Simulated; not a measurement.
# What PBE and CCSD(T) cost for AlHOBr

AlHOBr has 4 atoms, and is taken here with a charge of −1 and with spin multiplicity 1. A run at the CCSD(T)/def2-TZVPPD level (162 basis functions) needed 22 s, on 2 threads of an Intel Xeon Platinum 8488C (Sapphire Rapids). Every run below took under a minute.

Neighbour distances: Al–Br 2.51 Å, Al–O 1.77 Å, O–H 0.96 Å. Single points, computed with an electronic-structure code. Settings: def2-TZVPPD (162 functions). Hardware for each run: 2 threads of an Intel Xeon Platinum 8488C (Sapphire Rapids).
- PBE-D4: 1.2 s; energy −2892.01402 hartree
- r²SCAN-D4: 2.3 s; energy −2892.53127 hartree
- B3LYP-D4: 1.9 s; energy −2892.67141 hartree
- PBE0-D4: 1.8 s; energy −2892.12050 hartree, HOMO–LUMO gap 4.06 eV
- ωB97M-V: 5.5 s; energy −2892.43413 hartree
- CCSD(T) (15 frozen orbitals): 22 s; energy −2890.60099 hartree, correlation energy −0.63977 hartree

On like hardware and at like settings, r²SCAN-D4 took about 1.9 times as long as PBE-D4, ωB97M-V about 4.6 times and CCSD(T) about 18 times.

The CCSD(T) run was launched with `dft run in.yaml --threads 2 --pin off --events-out ev --progress --plain --max-ram 4352MiB`.

Times are wall-clock times, each measured once on a host shared with other jobs, which makes it rough. The program was a development build of December 2026, and later builds may differ in speed. Unless noted, its times include a search for a lower state from other starts. The results hold for the settings shown, and need not be converged.
